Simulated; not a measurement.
# How long does HSE06 take for Zr7AsO15?

The system is a supercell of composition Zr7AsO15 with a charge of −1 per cell. A run at the HSE06 level (23 atoms, 1×1×1 shifted k mesh) took 13 s, on 8 threads of an Arm Neoverse V1, building on an earlier run. Every run below took under a minute.

Cell: 23 atoms, edges of 7.358 Å, angles of 121°, 121° and 88.2°, 12.05 Å³ per atom. Single points with forces, run with an electronic-structure code. Settings: a 1×1×1 shifted k mesh; no spin polarisation. Each one ran with 8 threads of an Arm Neoverse V1.

| Method | Basis | Gap (eV) | Largest force (eV/Å) | Wall time | Notes |
| --- | --- | --- | --- | --- | --- |
| PBE | PAW (an earlier set), 550 eV | 1.51 | 0.011 | 2.5 s |  |
| r²SCAN | PAW (an earlier set), 500 eV | 1.76 | 0.538 | 3.3 s |  |
| HSE06 | PAW (an earlier set), 420 eV | 2.49 | 0.580 | 13 s | started from an earlier run; also populations and analysis of states |

No ratio to PBE is drawn for r²SCAN or HSE06, since the runs differ in settings.

The HSE06 run was launched with `dft run input.yaml --threads 8 --pin off --max-ram 18841MiB --backend cpu --events-out ev --progress --plain --runs-dir out`.

Times are wall-clock times, each measured once on a shared host, where other jobs can slow it. The program was a development build of December 2026, and later builds may differ in speed. Gaps lie between the cell's highest filled and lowest empty level on the k mesh. The 1×1×1 mesh is coarse, and a denser one would cost more. The results hold for the settings shown, and need not be converged.
